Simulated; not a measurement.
# C7H4ClN at 2 levels of theory: results, times and hardware

C7H4ClN (SMILES C#Cc1cc(Cl)ccn1) has 13 atoms, and is taken here as neutral and with spin multiplicity 1. A run at the r²SCAN-D4/def2-SVP level (150 basis functions) finished in 2.8 s, on 2 threads of an Intel Xeon Platinum 8375C (Ice Lake).

Neighbour distances: C–Cl 1.73 Å, C–N 1.32 to 1.33 Å, C–C 1.20 to 1.42 Å, C–H 1.05 to 1.08 Å. Single points, run with an electronic-structure code. Hardware for each run: 2 threads of an Intel Xeon Platinum 8375C (Ice Lake).
- r²SCAN-D4 (def2-SVP, 150 functions; no search from other starts): 2.8 s; energy −783.42854 hartree, HOMO–LUMO gap 4.22 eV
- HF (STO-3G, 53 functions): 0.46 s; energy −772.36089 hartree

No ratio is drawn from the two times, since the runs differ in settings.

The r²SCAN-D4/def2-SVP run was launched with `dft run input.yaml --threads 2 --pin off --max-ram 5220MiB --events-out events.jsonl --progress --plain --runs-dir runs`.

Each time is the wall time of a single run on a host shared with other jobs, which makes it rough. The program was a development build of December 2026, and later builds may differ in speed. Unless noted, its times include a search for a lower state from other starts. The results hold for the settings shown, and need not be converged.
